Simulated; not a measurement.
# Timings for MgAlH3O: PBE, CCSD(T) and more

MgAlH3O has 6 atoms, and is taken here as neutral and with spin multiplicity 1. A run at the CCSD(T)/def2-TZVPP level (147 basis functions) took 21 s, on 2 threads of an Arm Neoverse V1. Every run below took under a minute.

Neighbour distances: Mg–Al 2.71 Å, Mg–O 1.76 Å, Al–H 1.60 Å, O–H 0.95 Å. Single points, computed with an electronic-structure code. Settings: def2-TZVPP (147 functions). Hardware for each run: 2 threads of an Arm Neoverse V1.

| Method | Energy (hartree) | Correlation energy (hartree) | HOMO–LUMO gap (eV) | Wall time | Notes |
| --- | --- | --- | --- | --- | --- |
| PBE-D4 | −519.24865 | – | – | 1.1 s |  |
| r²SCAN-D4 | −519.49892 | – | – | 2.6 s |  |
| B3LYP-D4 | −519.64914 | – | – | 2.0 s |  |
| PBE0-D4 | −519.29107 | – | 4.38 | 1.7 s |  |
| ωB97M-V | −519.53318 | – | – | 6.5 s |  |
| CCSD(T) | −518.76870 | −0.56712 | – | 21 s | 7 frozen orbitals |

With matching settings and hardware, r²SCAN-D4 took about 2.3 times as long as PBE-D4, ωB97M-V about 5.7 times and CCSD(T) about 18 times.

The CCSD(T) run was launched with `dft run in.yaml --threads 2 --pin off --events-out ev --progress --plain --max-ram 4352MiB`.

Each time is the wall time of a single run on a host shared with other jobs, which makes it rough. The times of the program are those of a development build of December 2026. Unless noted, its times include a search for a lower state from other starts. The results hold for the settings shown, and need not be converged.
